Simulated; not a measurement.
C3H4AlGa: results and run times by method

C3H4AlGa has 9 atoms, and is taken here as neutral and with spin multiplicity 1. A run at the r²SCAN-D4/def2-SVP level (112 basis functions) finished in 5.4 s, on 2 threads of an Intel Xeon at 2.5 GHz (Skylake/Cascade Lake). Every run below took under a minute.

Neighbour distances include: Ga–C 2.10 Å, Al–C 1.94 Å, C–C 1.34 to 1.55 Å, Al–H 1.56 Å. Single points, computed with an electronic-structure code. Hardware for each run: 2 threads of an Intel Xeon at 2.5 GHz (Skylake/Cascade Lake).

Method     Basis                     Energy (hartree)  Wall time  Notes
r²SCAN-D4  def2-SVP (112 functions)  −2283.37412       5.4 s      no search from other starts
HF         STO-3G (46 functions)     −2254.25324       14 s

No cost ratio is given, since the runs differ in settings. A busy host probably lengthened the run of HF/STO-3G.

The r²SCAN-D4/def2-SVP run was launched with:
    dft run input.yaml --threads 2 --pin off --max-ram 4350MiB --events-out events.jsonl --progress --plain --runs-dir runs

Times are wall-clock times, each measured once on a shared host, where other jobs can slow it. The times of the program are those of a development build of December 2026. Unless noted, its times include a search for a lower state from other starts. The results hold for the settings shown, and need not be converged.
